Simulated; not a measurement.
# Li2Cl3: results and run times by method

Li2Cl3 has 5 atoms, and is taken here with a charge of −1 and with spin multiplicity 3, which need not be its ground state. A run at the RPA@PBE/def2-TZVPD level (172 basis functions) took 2.6 s, on 4 threads of an AMD EPYC 9R45 (Zen 5), building on an earlier run. Every run below took under ten seconds.

Neighbour distances: Li–Cl 2.11 to 2.44 Å. Single points, computed with an electronic-structure code. Settings: def2-TZVPD (172 functions); unrestricted; no search from other starts; started from an earlier run. Hardware for each run: 4 threads of an AMD EPYC 9R45 (Zen 5).

| Method | Energy (hartree) | Correlation energy (hartree) | Wall time | Notes |
| --- | --- | --- | --- | --- |
| LDA | −1391.14696 | – | 1.1 s |  |
| PBE-D4 | −1395.28188 | – | 2.0 s |  |
| r²SCAN-D4 | −1395.78709 | – | 4.1 s |  |
| PBE0-D4 | −1395.39481 | – | 1.3 s |  |
| ωB97X-V | −1395.66131 | – | 3.6 s |  |
| B2PLYP | −1395.48086 | – | 1.8 s | 15 frozen orbitals |
| RPA@PBE | −1394.72252 | −1.14308 | 2.6 s | 15 frozen orbitals |

No ratio to PBE-D4 is drawn for the higher levels, because of a start from an earlier run. The highest filled level lies above zero in at least one run, where the extra charge is then held only by the finite basis.

The RPA@PBE run was launched with `dft run in.yaml --threads 4 --pin off --events-out ev --progress --plain --max-ram 3916MiB`.

Each time is the wall time of a single run on a shared host, where other jobs can slow it. The program was a development build of December 2026, and later builds may differ in speed. Results belong to these settings; their convergence is not shown here.
